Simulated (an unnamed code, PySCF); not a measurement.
# C5H7PS: results and run times by method

C5H7PS (SMILES CC1=CC=C[PH]1=S) has 14 atoms, and is taken here as neutral and with spin multiplicity 1.

Neighbour distances include: P–S 1.93 Å, C–P 1.81 to 1.83 Å, C–C 1.34 to 1.48 Å, P–H 1.40 Å. Single points, run with the unnamed code. Each one ran with 4 threads of an Arm Neoverse V1.
- r²SCAN-D4 (def2-SVP, 141 functions; no search from other starts): 2.1 s; energy −933.72749 hartree
- HF (STO-3G, 50 functions): 0.20 s; energy −921.07269 hartree

No ratio is drawn from the two times, since the runs differ in settings.

Neighbour distances include: P–S 1.93 Å, C–P 1.81 to 1.83 Å, C–C 1.34 to 1.48 Å, P–H 1.40 Å. NMR calculation with field gradients and a triplet excitation, run with PySCF 2.14.0 (with in-house routines). Settings: pcSseg-1 (168 functions); density fitting; PBE0. Result: mean C shielding 67.4 ppm, mean H shielding 26.87 ppm, HOMO–LUMO gap 4.50 eV.

The r²SCAN-D4/def2-SVP run was launched with `dft run input.yaml --threads 4 --pin off --max-ram 7830MiB --events-out events.jsonl --progress --plain --runs-dir runs`.

Each time is the wall time of a single run on a host shared with other jobs, which makes it rough. The times of the unnamed code are those of a development build of December 2026. Unless noted, its times include a search for a lower state from other starts. The results hold for the settings shown, and need not be converged.
